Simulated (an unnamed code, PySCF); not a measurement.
C5H8O2Si at 5 levels of theory: results, times and hardware

C5H8O2Si (SMILES Cc1ccc(O[SiH3])o1) has 16 atoms, and is taken here as neutral and with spin multiplicity 1. A run at the CCSD(T)/def2-SVP level (156 basis functions) needed 56 s in the unnamed code, on 4 threads of an Arm Neoverse V1.

Neighbour distances include: Si–O 1.64 Å, C–O 1.32 to 1.36 Å, C–C 1.36 to 1.49 Å, Si–H 1.45 to 1.46 Å. NMR calculations with field gradients, computed with PySCF 2.14.0 (with in-house routines). Settings: density fitting. Each one ran with 1 thread of an Arm Neoverse V1.

Method  Basis                     Mean C shielding (ppm)  Mean H shielding (ppm)  HOMO–LUMO gap (eV)  Notes
KT3     6-31G (92 functions)      105.1                   29.01                   4.01                also a triplet excitation
PBE0    pcSseg-1 (183 functions)  80.8                    27.50                   5.99

Another geometry was used too. Neighbour distances include: Si–O 1.71 Å, C–O 1.34 to 1.39 Å, C–C 1.37 to 1.48 Å, Si–H 1.50 Å. Single points, computed with the unnamed code. Each run used 4 threads of an Arm Neoverse V1.

Method   Basis                       Energy (hartree)  Correlation energy (hartree)  Wall time  Notes
MP2      def2-TZVPP (371 functions)  −634.20019        −1.39369                      15 s       12 frozen orbitals
CCSD(T)  def2-SVP (156 functions)    −633.53418        −1.22639                      56 s       12 frozen orbitals

No ratio is drawn from the two times, since the runs differ in settings.

Another geometry was used too. Neighbour distances include: Si–O 1.63 Å, C–O 1.33 to 1.36 Å, C–C 1.36 to 1.49 Å, Si–H 1.45 to 1.46 Å. Single point, computed with the unnamed code. Settings: def2-SVP (156 functions); no search from other starts. r²SCAN-D4 took 2.5 s on 4 threads of an Arm Neoverse V1. Result: energy −634.72489 hartree.

The CCSD(T)/def2-SVP run was launched with:
    dft run input.yaml --threads 4 --pin off --max-ram 7830MiB --events-out events.jsonl --progress --plain --runs-dir runs

Times are wall-clock times, each measured once on a shared host, where other jobs can slow it. The times of the unnamed code are those of a development build of December 2026. Unless noted, its times include a search for a lower state from other starts. Results belong to these settings; their convergence is not shown here.
